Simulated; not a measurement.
# How long does B97 take for C3H12InNOSi?

C3H12InNOSi (SMILES C[N](C)[In]([CH3])[O][SiH3]) has 19 atoms, and is taken here as neutral and with spin multiplicity 3, which need not be its ground state. A run at the B97/def2-TZVPP level (415 basis functions) finished in 17 s, on one NVIDIA H100 GPU and 2 threads of an AMD EPYC 7R13 (Zen 3). Every run below took under a minute.

Neighbour distances include: In–O 2.00 Å, In–N 2.00 Å, In–C 2.12 Å, Si–O 1.61 Å. Single points, computed with an electronic-structure code. Settings: unrestricted; core potential. Each run used one NVIDIA H100 GPU and 2 threads of an AMD EPYC 7R13 (Zen 3).

| Method | Basis | Energy (hartree) | Dipole (D) | Wall time | Notes |
| --- | --- | --- | --- | --- | --- |
| B97 | def2-TZVPP (415 functions) | −731.05415 | 7.45 | 17 s | density fitting; also forces |
| CAM-B3LYP-D3(BJ) | def2-TZVP (314 functions) | −731.03254 | – | 28 s |  |

No cost ratio is given, since the runs differ in settings.

The B97/def2-TZVPP run was launched with `dft run in.yaml --threads 2 --pin off --events-out ev --progress --plain --max-ram 32768MiB --backend cuda --devices 0, --max-vram 18GiB`.

Each time is the wall time of a single run on a host shared with other jobs, which makes it rough. Other jobs may have used the GPU too. The times of the program are those of a development build of December 2026. Unless noted, its times include a search for a lower state from other starts. Results belong to these settings; their convergence is not shown here.
